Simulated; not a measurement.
# What r²SCAN and CCSD(T) cost for C4H5Cl2N

C4H5Cl2N (SMILES C=CC(Cl)(Cl)C=N) has 12 atoms, and is taken here as neutral and with spin multiplicity 1. A run at the CCSD(T)/def2-SVP level (131 basis functions) took 18 s, on 4 threads of an Arm Neoverse V1.

Neighbour distances include: C–Cl 1.81 to 1.82 Å, C–N 1.27 Å, C–C 1.34 to 1.54 Å, N–H 1.04 Å. Single points, run with an electronic-structure code. Each one ran with 4 threads of an Arm Neoverse V1.

| Method | Basis | Energy (hartree) | Correlation energy (hartree) | Wall time | Notes |
| --- | --- | --- | --- | --- | --- |
| MP2 | def2-TZVPP (309 functions) | −1129.10568 | −1.23340 | 8.7 s | 15 frozen orbitals |
| CCSD(T) | def2-SVP (131 functions) | −1128.38850 | −1.06885 | 18 s | 15 frozen orbitals |

No cost ratio is given, since the runs differ in settings.

Another geometry was used too. Neighbour distances include: C–Cl 1.80 Å, C–N 1.24 Å, C–C 1.32 to 1.51 Å, N–H 1.02 Å. Single point, run with an electronic-structure code. Settings: def2-SVP (131 functions); no search from other starts. r²SCAN-D4 took 1.9 s on 4 threads of an Arm Neoverse V1. Result: energy −1129.90670 hartree.

The CCSD(T)/def2-SVP run was launched with `dft run input.yaml --threads 4 --pin off --max-ram 7830MiB --events-out events.jsonl --progress --plain --runs-dir runs`.

Times are wall-clock times, each measured once on a shared host, where other jobs can slow it. The program was a development build of December 2026, and later builds may differ in speed. Unless noted, its times include a search for a lower state from other starts. The results hold for the settings shown, and need not be converged.
